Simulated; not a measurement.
# The cost of calculations on LaNiPO

The system is a crystal of composition LaNiPO. A relaxation of cell and atoms at the r²SCAN level (8 atoms, 6×6×4 k mesh) finished in 1.8 min, on 8 threads of an Arm Neoverse V1.

Starting cell: 8 atoms, space group P4/nmm, edges of 3.954, 3.954 and 8.565 Å, angles of 90°, 16.74 Å³ per atom. Relaxations of cell and atoms, run with an electronic-structure code. Settings: a 6×6×4 k mesh.

| Method | Basis | Relaxed volume (Å³/atom) | Gap (eV) | Wall time | Hardware | Notes |
| --- | --- | --- | --- | --- | --- | --- |
| PBE | PAW, 420 eV | 16.72 | none | 7.4 s | 8 threads, AMD EPYC 9R45 (Zen 5) | no spin polarisation |
| PBEsol | PAW, 420 eV | 16.04 | none | 14 s | 8 threads, AMD EPYC 9R45 (Zen 5) | spin-polarised; also populations |
| r²SCAN | PAW, 500 eV | 16.54 | none | 1.8 min | 8 threads, Arm Neoverse V1 | spin-polarised; also populations |

No ratio to PBE is drawn for r²SCAN, since the runs differ in hardware and settings.

The r²SCAN run was launched with `dft run input.yaml --threads 8 --pin off --max-ram 14336MiB --backend cpu --events-out ev --progress --plain --runs-dir out`.

Times are wall-clock times, each measured once on a host shared with other jobs, which makes it rough. The times of the program are those of a development build of December 2026. With spin, its times can include a search for a lower state. Some runs may not have reached the lowest state. The results hold for the settings shown, and need not be converged.
